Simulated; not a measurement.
# How long does CCSD(T) take for CH6GeOSSi?

CH6GeOSSi (SMILES O=[CH][GeH]([SiH3])[SH]) has 11 atoms, and is taken here as neutral and with spin multiplicity 1. A run at the CCSD(T)/def2-SVP level (126 basis functions) took 13 s, on 2 threads of an Intel Xeon 6975P-C (Granite Rapids).

Neighbour distances include: Ge–S 2.26 Å, Ge–Si 2.41 Å, Ge–C 2.03 Å, C–O 1.20 Å. Single points, run with an electronic-structure code. Each one ran with 2 threads of an Intel Xeon 6975P-C (Granite Rapids).
- MP2 (def2-TZVPP, 278 functions; 21 frozen orbitals): 11 s; energy −2879.07347 hartree, correlation energy −0.94409 hartree
- CCSD(T) (def2-SVP, 126 functions; 21 frozen orbitals): 13 s; energy −2878.33104 hartree, correlation energy −0.84666 hartree

No ratio is drawn from the two times, since the runs differ in settings.

Another geometry was used too. Neighbour distances include: Ge–S 2.25 Å, Ge–Si 2.38 Å, Ge–C 2.01 Å, C–O 1.20 Å. Single point, computed with an electronic-structure code. Settings: def2-SVP (126 functions); no search from other starts. r²SCAN-D4 took 1.9 s on 2 threads of an Intel Xeon 6975P-C (Granite Rapids). Result: energy −2880.93762 hartree, HOMO–LUMO gap 3.43 eV.

The CCSD(T)/def2-SVP run was launched with `dft run input.yaml --threads 2 --pin off --max-ram 5220MiB --events-out events.jsonl --progress --plain --runs-dir runs`.

Each time is the wall time of a single run on a host shared with other jobs, which makes it rough. The times of the program are those of a development build of December 2026. Unless noted, its times include a search for a lower state from other starts. The results hold for the settings shown, and need not be converged.
